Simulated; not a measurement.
Timings for V3: PBE, RPA@PBE and more

V3 has 3 atoms, and is taken here with a charge of +1 and with spin multiplicity 3, which need not be its ground state. A run at the RPA@PBE/def2-TZVP level (135 basis functions) finished in 2.6 s, on 4 threads of an Intel Xeon 6975P-C (Granite Rapids), building on an earlier run. Every run below took under a minute.

Neighbour distances: V–V 1.70 to 2.78 Å. Single points, run with an electronic-structure code. Settings: unrestricted; no search from other starts. Each one ran with 4 threads of an Intel Xeon 6975P-C (Granite Rapids).

Method     Basis                      Energy (hartree)  Correlation energy (hartree)  Wall time  Notes
PBE-D4     def2-TZVP (135 functions)  −2831.00874       –                             2.0 s      started from an earlier run
r²SCAN-D4  def2-TZVP (135 functions)  −2831.54926       –                             10 s       started from an earlier run
HF         STO-3G (54 functions)      −2798.89078       –                             1.1 s
B3LYP-D4   def2-TZVP (135 functions)  −2831.65936       –                             7.5 s      started from an earlier run
PBE0-D4    def2-TZVP (135 functions)  −2830.96691       –                             7.0 s      started from an earlier run
ωB97M-V    def2-TZVP (135 functions)  −2831.37191       –                             56 s       started from an earlier run
PBE-QIDH   def2-TZVP (135 functions)  −2830.49005       –                             17 s       15 frozen orbitals; started from an earlier run
RPA@PBE    def2-TZVP (135 functions)  −2829.85620       −2.01918                      2.6 s      15 frozen orbitals; started from an earlier run

No ratio to PBE-D4/def2-TZVP is drawn for the higher levels, because of a start from an earlier run. ⟨S²⟩ of the unrestricted determinant reaches 5.70, against 2.00 for a pure spin state.

The RPA@PBE/def2-TZVP run was launched with:
    dft run in.yaml --threads 4 --pin off --events-out ev --progress --plain --max-ram 3916MiB

Each time is the wall time of a single run on a shared host, where other jobs can slow it. The program was a development build of December 2026, and later builds may differ in speed. Results belong to these settings; their convergence is not shown here.
